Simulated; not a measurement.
# How long does HSE06 take for GaAlN2?

The system is a crystal of composition GaAlN2. A run at the HSE06 level (16 atoms, 4×4×4 k mesh) finished in 81 s, on 4 threads of an Intel Xeon 6975P-C (Granite Rapids).

Cell: 16 atoms, space group Cc, edges of 5.095, 6.293 and 6.293 Å, angles of 120°, 90° and 90°, 10.92 Å³ per atom. Single points with bands on a path, computed with an electronic-structure code. Settings: no spin polarisation. Each one ran with 4 threads of an Intel Xeon 6975P-C (Granite Rapids).

| Method | Basis | k mesh | Gap (eV) | Pressure (GPa) | Largest force (eV/Å) | Wall time | Notes |
| --- | --- | --- | --- | --- | --- | --- | --- |
| PBEsol | PAW, 420 eV | 4×4×4 | 2.94 | 0.0 | 0.004 | 3.8 s | also forces and stress |
| r²SCAN | PAW, 500 eV | 6×4×4 | 3.51 | −0.6 | 0.076 | 11 s | also forces, stress and fields on a grid |
| HSE06 | PAW, 420 eV | 4×4×4 | 4.32 | – | – | 81 s | also fields on a grid |

No ratio to PBEsol is drawn for r²SCAN or HSE06, since the runs differ in settings. The gap is 1.38 eV wider with HSE06 than with PBEsol.

The HSE06 run was launched with `dft run input.yaml --threads 4 --pin off --max-ram 10240MiB --backend cpu --events-out ev --progress --plain --runs-dir out`.

Times are wall-clock times, each measured once on a host shared with other jobs, which makes it rough. The program was a development build of December 2026, and later builds may differ in speed. Gaps are read on the k mesh, which can miss the band edges. Results belong to these settings; their convergence is not shown here.
